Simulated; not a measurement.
# Si2NH5ClF: results and run times by method

Si2NH5ClF has 10 atoms, and is taken here as neutral and with spin multiplicity 1. A run at the r²SCAN-D4/def2-SVP level (107 basis functions) finished in 2.1 s, on 2 threads of an Arm Neoverse V2. Every run below took under ten seconds.

Neighbour distances include: Si–Cl 2.06 Å, Si–F 1.61 Å, Si–N 1.73 to 1.74 Å, Si–H 1.45 Å. No bond of normal length joins Si2NH3ClF, H and H, which come within 0.78 Å. Single points, computed with an electronic-structure code. Each run used 2 threads of an Arm Neoverse V2.

| Method | Basis | Energy (hartree) | HOMO–LUMO gap (eV) | Wall time | Notes |
| --- | --- | --- | --- | --- | --- |
| r²SCAN-D4 | def2-SVP (107 functions) | −1196.28118 | 3.64 | 2.1 s | no search from other starts |
| HF | STO-3G (42 functions) | −1180.53222 | – | 0.18 s |  |

No ratio is drawn from the two times, since the runs differ in settings.

The r²SCAN-D4/def2-SVP run was launched with `dft run input.yaml --threads 2 --pin off --max-ram 4350MiB --events-out events.jsonl --progress --plain --runs-dir runs`.

Each time is the wall time of a single run on a host shared with other jobs, which makes it rough. The times of the program are those of a development build of December 2026. Unless noted, its times include a search for a lower state from other starts. Results belong to these settings; their convergence is not shown here.
